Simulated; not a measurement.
# What LDA and CCSD(T) cost for C4H2F8

C4H2F8 (SMILES FCC(F)(C(F)(F)F)C(F)(F)F) has 14 atoms, and is taken here as neutral and with spin multiplicity 1. A run at the CCSD(T)/def2-TZVPP level (400 basis functions) took 38 s, on one NVIDIA H100 GPU and 4 threads of an AMD EPYC 7R13 (Zen 3). Every run below took under a minute.

Neighbour distances: C–F 1.32 to 1.37 Å, C–C 1.52 to 1.55 Å, C–H 1.09 Å. Single points, run with an electronic-structure code. Hardware for each run: one NVIDIA H100 GPU and 4 threads of an AMD EPYC 7R13 (Zen 3).

| Method | Basis | Energy (hartree) | Correlation energy (hartree) | HOMO–LUMO gap (eV) | Dipole (D) | Wall time | Notes |
| --- | --- | --- | --- | --- | --- | --- | --- |
| LDA | def2-TZVPP (400 functions) | −946.38608 | – | 8.06 | – | 2.5 s |  |
| revPBE-D4 | def2-TZVPP (400 functions) | −952.50715 | – | 8.26 | – | 2.1 s |  |
| B97M-V | def2-TZVPP (400 functions) | −952.51539 | – | 9.25 | – | 3.1 s |  |
| r²SCAN-D4 | def2-TZVPP (400 functions) | −952.39728 | – | 9.00 | 1.79 | 3.1 s | also forces |
| HSE06-D4 | def2-TZVPP (400 functions) | −951.83463 | – | 10.44 | – | 2.9 s |  |
| LC-ωPBE | def2-TZVPP (400 functions) | −952.26869 | – | 16.45 | – | 4.3 s |  |
| PBE0-D4 | def2-TZVPP (400 functions) | −951.87458 | – | 11.24 | – | 2.4 s |  |
| B2PLYP | def2-TZVPP (400 functions) | −952.24283 | – | – | – | 3.6 s | 12 frozen orbitals |
| MP2 | def2-QZVPP (744 functions) | −951.45160 | −2.84867 | – | – | 6.0 s | 12 frozen orbitals |
| RPA@PBE | def2-TZVPP (400 functions) | −952.32890 | −3.92078 | – | – | 4.2 s | 12 frozen orbitals |
| CCSD(T) | def2-TZVPP (400 functions) | −951.28046 | −2.71765 | – | – | 38 s | 12 frozen orbitals |

No ratio to LDA/def2-TZVPP is drawn for the higher levels, because of different settings or a GPU on a shared host.

The CCSD(T)/def2-TZVPP run was launched with `dft run in.yaml --threads 4 --pin off --events-out ev --progress --plain --max-ram 46080MiB --backend cuda --devices 0, --max-vram 37GiB`.

Times are wall-clock times, each measured once on a shared host, where other jobs can slow it. Other jobs may have used the GPU too. The times of the program are those of a development build of December 2026. Unless noted, its times include a search for a lower state from other starts. The results hold for the settings shown, and need not be converged.
